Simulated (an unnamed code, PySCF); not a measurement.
How long does CCSD(T) take for C5H7O2P?

C5H7O2P (SMILES COc1oc(C)cp1) has 15 atoms, and is taken here as neutral and with spin multiplicity 1. A run at the CCSD(T)/def2-SVP level (151 basis functions) took 72 s in the unnamed code, on 2 threads of an Intel Xeon at 2.7 GHz.

Neighbour distances: C–P 1.74 to 1.80 Å, C–O 1.33 to 1.42 Å, C–C 1.36 to 1.49 Å, C–H 1.09 to 1.10 Å. Single points, run with the unnamed code. Each one ran with 2 threads of an Intel Xeon at 2.7 GHz.

Method   Basis                       Energy (hartree)  Correlation energy (hartree)  Wall time  Notes
MP2      def2-TZVPP (357 functions)  −685.41269        −1.42952                      27 s       12 frozen orbitals
CCSD(T)  def2-SVP (151 functions)    −684.72042        −1.25229                      72 s       12 frozen orbitals

No ratio is drawn from the two times, since the runs differ in settings.

Another geometry was used too. Neighbour distances: C–P 1.72 to 1.77 Å, C–O 1.33 to 1.41 Å, C–C 1.35 to 1.49 Å, C–H 1.07 to 1.10 Å. NMR calculation with field gradients and fields on a grid, run with PySCF 2.14.0 (with in-house routines). Settings: pcSseg-1 (178 functions); density fitting; PBE0. Result: mean C shielding 73.2 ppm, mean H shielding 28.02 ppm, HOMO–LUMO gap 5.81 eV.

Another geometry was used too. Neighbour distances: C–P 1.72 to 1.77 Å, C–O 1.34 to 1.41 Å, C–C 1.35 to 1.49 Å, C–H 1.07 to 1.09 Å. Single point, run with the unnamed code. Settings: def2-SVP (151 functions); no search from other starts. r²SCAN-D4 took 4.5 s on 2 threads of an Intel Xeon at 2.7 GHz. Result: energy −685.93785 hartree.

The CCSD(T)/def2-SVP run was launched with:
    dft run input.yaml --threads 2 --pin off --max-ram 5220MiB --events-out events.jsonl --progress --plain --runs-dir runs

Each time is the wall time of a single run on a shared host, where other jobs can slow it. The times of the unnamed code are those of a development build of December 2026. Unless noted, its times include a search for a lower state from other starts. The results hold for the settings shown, and need not be converged.
